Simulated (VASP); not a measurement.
# What PBE and r²SCAN cost for CoSbH4

The system is a crystal of composition CoSbH4. A run at the r²SCAN level (6 atoms, 12×12×4 k mesh) needed 3.8 min in VASP, with 1 MPI rank on an Intel Xeon.

Cell: 6 atoms, space group P6/mmm, edges of 3.058, 3.058 and 7.140 Å, angles of 90°, 90° and 120°, 9.64 Å³ per atom. Single points with forces and stress, computed with VASP 6.6.1. Settings: a 12×12×4 k mesh.
- PBE (plane waves to 520 eV with PAW (Co, H, Sb); spin-polarised; also populations): 3.1 min with 1 MPI rank on an AMD EPYC (Zen 5); no gap, pressure −0.1 GPa, largest force 0.002 eV/Å
- r²SCAN (plane waves to 660 eV with PAW (Co, H, Sb); no spin polarisation): 3.8 min with 1 MPI rank on an Intel Xeon; no gap, pressure −2.1 GPa, largest force 0.037 eV/Å

No cost ratio is given, since the runs differ in hardware and settings. The time of r²SCAN includes a first step with PBE, which took 53 s.

Each step of the r²SCAN run was launched with `mpirun -np 1 vasp_std > vasp.out`.

Times are wall-clock times, each measured once on a host shared with other jobs, which makes it rough. Results belong to these settings; their convergence is not shown here.
